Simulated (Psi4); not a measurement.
# CH4Sb: results and run times by method

CH4Sb (SMILES [CH3][SbH]) has 6 atoms, and is taken here as neutral and with spin multiplicity 4, which need not be its ground state. A run at the CCSD/def2-SVPD level (84 basis functions) needed 56 s in Psi4, on 1 thread of an Intel Xeon 6975P-C (Granite Rapids). Every run below took under five minutes.

Neighbour distances: C–Sb 2.16 Å, Sb–H 1.72 Å, C–H 1.09 Å. Single points, computed with Psi4 1.11. Settings: def2-SVPD (84 functions); unrestricted; core potential.

| Method | Energy (hartree) | Correlation energy (hartree) | Dipole (D) | Wall time | Hardware | Notes |
| --- | --- | --- | --- | --- | --- | --- |
| PBE | −280.45123 | – | 0.71 | 34 s | 1 thread, Intel Xeon Platinum 8259CL (Cascade Lake) |  |
| TPSS | −280.43709 | – | 0.94 | 90 s | 1 thread, Intel Xeon Platinum 8259CL (Cascade Lake) |  |
| r²SCAN | −280.58528 | – | 0.94 | 1.7 min | 1 thread, Intel Xeon Platinum 8259CL (Cascade Lake) | also forces |
| CCSD | −279.52686 | −0.28883 | – | 56 s | 1 thread, Intel Xeon 6975P-C (Granite Rapids) | 5 frozen orbitals |

On like hardware and at like settings, TPSS took about 2.7 times as long as PBE. No ratio to PBE is drawn for r²SCAN or CCSD, since the runs differ in hardware or settings.

The CCSD run was launched with `python run.py`.

Each time is the wall time of a single run on a host shared with other jobs, which makes it rough. The results hold for the settings shown, and need not be converged.
